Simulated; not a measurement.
# How long does r²SCAN take for C2H3Sn?

C2H3Sn (SMILES [CH]1=[CH][SnH-]1) has 6 atoms, and is taken here with a charge of −1 and with spin multiplicity 1. A run at the r²SCAN-D4/def2-SVPD level (96 basis functions) finished in 6.3 s, on 1 thread of an AMD EPYC (Zen 3).

Neighbour distances: Sn–C 2.18 Å, C–C 1.32 Å, Sn–H 2.10 Å, C–H 1.09 Å. Single points, run with an electronic-structure code. Each one ran with 1 thread of an AMD EPYC (Zen 3).
- r²SCAN-D4 (def2-SVPD, 96 functions; no search from other starts; core potential): 6.3 s; energy −292.21966 hartree
- HF (STO-3G, 40 functions): 1.7 s; energy −6039.53881 hartree

No cost ratio is given, since the runs differ in settings.

The r²SCAN-D4/def2-SVPD run was launched with `dft run input.yaml --threads 1 --pin off --max-ram 2610MiB --events-out events.jsonl --progress --plain --runs-dir runs`.

Times are wall-clock times, each measured once on a host shared with other jobs, which makes it rough. The times of the program are those of a development build of December 2026. Unless noted, its times include a search for a lower state from other starts. The results hold for the settings shown, and need not be converged.
